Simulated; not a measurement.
How long does HSE06 take for Hf17O31?

The system is a supercell of composition Hf17O31 with a charge of +1 per cell. A run at the HSE06 level (48 atoms, 1×1×1 shifted k mesh) needed 93 s, on one NVIDIA H100 GPU and 4 threads of an AMD EPYC 7R13 (Zen 3). Every run below took under five minutes.

Cell: 48 atoms, edges of 10.192, 10.353 and 5.271 Å, angles of 90°, 99.6° and 90°, 11.42 Å³ per atom. Single points with forces, populations and analysis of states, computed with an electronic-structure code. Settings: a 1×1×1 shifted k mesh; spin-polarised; symmetry off. Each one ran with one NVIDIA H100 GPU and 4 threads of an AMD EPYC 7R13 (Zen 3).

Method  Basis        Gap (eV)  Largest force (eV/Å)  Net moment (μB)  Wall time
r²SCAN  PAW, 500 eV  0.82      0.491                 1.00             18 s
HSE06   PAW, 420 eV  1.40      0.462                 1.00             93 s

No cost ratio is given, since the runs differ in settings. At one k point in this cell, the results of HSE06 may be off.

The HSE06 run was launched with:
    dft run in.yaml --threads 4 --pin off --max-ram 61750MiB --runs-dir r --events-out ev --progress --plain --backend cuda --devices 0, --max-vram 37GiB

Each time is the wall time of a single run on a shared host, where other jobs can slow it. Other jobs may have used the GPU too. The times of the program are those of a development build of December 2026. With spin, its times can include a search for a lower state. Gaps lie between the cell's highest filled and lowest empty level on the k mesh. The 1×1×1 mesh is coarse, and a denser one would cost more. The results hold for the settings shown, and need not be converged.
